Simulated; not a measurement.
Timings for CH2ClISi: r²SCAN, CCSD(T) and more

CH2ClISi (SMILES C=[Si](Cl)I) has 6 atoms, and is taken here as neutral and with spin multiplicity 1. A run at the CCSD(T)/def2-SVP level (86 basis functions) took 15 s, on 1 thread of an Intel Xeon at 2.5 GHz (Skylake/Cascade Lake). Every run below took under a minute.

Neighbour distances: Si–I 2.40 Å, Si–Cl 2.04 Å, Si–C 1.70 Å, C–H 1.09 Å. Single points, computed with an electronic-structure code. Settings: core potential. Each run used 1 thread of an Intel Xeon at 2.5 GHz (Skylake/Cascade Lake).

Method   Basis                       Energy (hartree)  Correlation energy (hartree)  HOMO–LUMO gap (eV)  Dipole (D)  Wall time  Notes
PBE0     def2-TZVPD (203 functions)  −1086.47945       –                             4.89                0.62        26 s       also forces
MP2      def2-TZVPP (193 functions)  −1085.15922       −0.96415                      –                   –           18 s       15 frozen orbitals
CCSD(T)  def2-SVP (86 functions)     −1084.40579       −0.53080                      –                   –           15 s       15 frozen orbitals

No ratio to PBE0/def2-TZVPD is drawn for MP2/def2-TZVPP or CCSD(T)/def2-SVP, since the runs differ in settings.

Another geometry was used too. Neighbour distances: Si–I 2.46 Å, Si–Cl 1.99 Å, Si–C 1.75 Å, C–H 1.07 Å. Single point, run with an electronic-structure code. Settings: def2-SVP (86 functions); no search from other starts; core potential. r²SCAN-D4 took 4.8 s on 1 thread of an Intel Xeon at 2.5 GHz (Skylake/Cascade Lake). Result: energy −1086.50423 hartree.

The CCSD(T)/def2-SVP run was launched with:
    dft run input.yaml --threads 1 --pin off --max-ram 2610MiB --events-out events.jsonl --progress --plain --runs-dir runs

Times are wall-clock times, each measured once on a host shared with other jobs, which makes it rough. The times of the program are those of a development build of December 2026. Unless noted, its times include a search for a lower state from other starts. The results hold for the settings shown, and need not be converged.
